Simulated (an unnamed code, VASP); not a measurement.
# Timings for Bi2Te2Se: r²SCAN

The system is a crystal of composition Bi2Te2Se. A relaxation of cell and atoms at the r²SCAN+rVV10 level (10 atoms, 4×4×4 k mesh) finished in 3.7 min in the unnamed code, on 4 threads of an Arm Neoverse V1.

Starting cell: 10 atoms, space group Cmcm, edges of 7.528, 7.528 and 6.958 Å, angles of 90°, 90° and 118.4°, 34.70 Å³ per atom. Relaxation of cell and atoms, computed with the unnamed code. Settings: plane waves to 500 eV with PAW; a 4×4×4 k mesh; no spin polarisation. r²SCAN+rVV10 took 3.7 min on 4 threads of an Arm Neoverse V1. Result: relaxed volume 36.47 Å³/atom, no gap.

The cell is the same as at the start above. Single point with forces, stress and fields on a grid, run with VASP 6.6.1. Settings: plane waves to 500 eV with PAW (Bi_d, Se, Te); a 4×4×4 k mesh; no spin polarisation; PBEsol with 1 MPI rank on an Intel Xeon Platinum 8375C (Ice Lake). Result: no gap, pressure 0.0 GPa, largest force 0.019 eV/Å.

The r²SCAN+rVV10 run was launched with `dft run input.yaml --threads 4 --pin off --max-ram 4608MiB --backend cpu --events-out ev --progress --plain --runs-dir out`.

Times are wall-clock times, each measured once on a shared host, where other jobs can slow it. The times of the unnamed code are those of a development build of December 2026. The results hold for the settings shown, and need not be converged.
